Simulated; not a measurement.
# Timings for C2H2AlN: HF and r²SCAN

C2H2AlN (SMILES C#C[N-][AlH+]) has 6 atoms, and is taken here as neutral and with spin multiplicity 3, which need not be its ground state. A run at the r²SCAN-D4/def2-SVP level (70 basis functions) needed 2.4 s, on 2 threads of an Arm Neoverse V1.

Neighbour distances include: Al–N 1.78 Å, C–N 1.24 Å, C–C 1.24 Å, Al–H 1.59 Å. Single points, run with an electronic-structure code. Settings: unrestricted. Each run used 2 threads of an Arm Neoverse V1.

| Method | Basis | Energy (hartree) | Wall time | Notes |
| --- | --- | --- | --- | --- |
| r²SCAN-D4 | def2-SVP (70 functions) | −374.18481 | 2.4 s | no search from other starts |
| HF | STO-3G (26 functions) | −368.56234 | 0.26 s |  |

No ratio is drawn from the two times, since the runs differ in settings. ⟨S²⟩ of the unrestricted determinant reaches 2.24, against 2.00 for a pure spin state.

The r²SCAN-D4/def2-SVP run was launched with `dft run input.yaml --threads 2 --pin off --max-ram 4350MiB --events-out events.jsonl --progress --plain --runs-dir runs`.

Times are wall-clock times, each measured once on a host shared with other jobs, which makes it rough. The times of the program are those of a development build of December 2026. Unless noted, its times include a search for a lower state from other starts. Results belong to these settings; their convergence is not shown here.
